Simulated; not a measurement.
# What HF and r²SCAN cost for SnSiNH4F

SnSiNH4F (SMILES F[SiH]1[NH2+][SnH-]1) has 8 atoms, and is taken here as neutral and with spin multiplicity 1. A run at the r²SCAN-D4/def2-SVP level (92 basis functions) finished in 1.8 s, on 1 thread of an Intel Xeon 6975P-C (Granite Rapids). Every run below took under ten seconds.

Neighbour distances include: Sn–Si 2.54 Å, Sn–N 2.39 Å, Si–F 1.62 Å, Si–N 1.83 Å. Single points, run with an electronic-structure code. Each one ran with 1 thread of an Intel Xeon 6975P-C (Granite Rapids).
- r²SCAN-D4 (def2-SVP, 92 functions; no search from other starts; core potential): 1.8 s; energy −660.61739 hartree, HOMO–LUMO gap 3.75 eV
- HF (STO-3G, 50 functions): 0.48 s; energy −6403.00511 hartree

No cost ratio is given, since the runs differ in settings.

The r²SCAN-D4/def2-SVP run was launched with `dft run input.yaml --threads 1 --pin off --max-ram 2610MiB --events-out events.jsonl --progress --plain --runs-dir runs`.

Times are wall-clock times, each measured once on a shared host, where other jobs can slow it. The times of the program are those of a development build of December 2026. Unless noted, its times include a search for a lower state from other starts. The results hold for the settings shown, and need not be converged.
